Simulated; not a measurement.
# Timings for C3H2F: PBE, CCSD(T) and more

C3H2F has 6 atoms, and is taken here with a charge of +1 and with spin multiplicity 1. A run at the CCSD(T)/def2-TZVPP level (152 basis functions) took 7.5 s, on 2 threads of an Intel Xeon 6975P-C (Granite Rapids). Every run below took under ten seconds.

Neighbour distances: C–F 1.32 to 1.66 Å, C–C 1.19 Å, C–H 1.07 to 1.12 Å. Single points, run with an electronic-structure code. Settings: def2-TZVPP (152 functions). Each run used 2 threads of an Intel Xeon 6975P-C (Granite Rapids).
- PBE-D4: 0.90 s; energy −214.51621 hartree
- r²SCAN-D4: 1.4 s; energy −214.63627 hartree
- B3LYP-D4: 0.85 s; energy −214.76558 hartree
- PBE0-D4: 0.80 s; energy −214.51134 hartree, HOMO–LUMO gap 3.10 eV
- ωB97M-V: 2.0 s; energy −214.69384 hartree
- CCSD(T) (4 frozen orbitals): 7.5 s; energy −214.35958 hartree, correlation energy −0.71385 hartree

On like hardware and at like settings, ωB97M-V took about 1.4 times as long as r²SCAN-D4, and CCSD(T) about 5.2 times. No ratio to r²SCAN-D4 is drawn for B3LYP-D4 or PBE0-D4, because of a very short run.

The CCSD(T) run was launched with `dft run in.yaml --threads 2 --pin off --events-out ev --progress --plain --max-ram 4352MiB`.

Times are wall-clock times, each measured once on a host shared with other jobs, which makes it rough. The times of the program are those of a development build of December 2026. Unless noted, its times include a search for a lower state from other starts. Results belong to these settings; their convergence is not shown here.
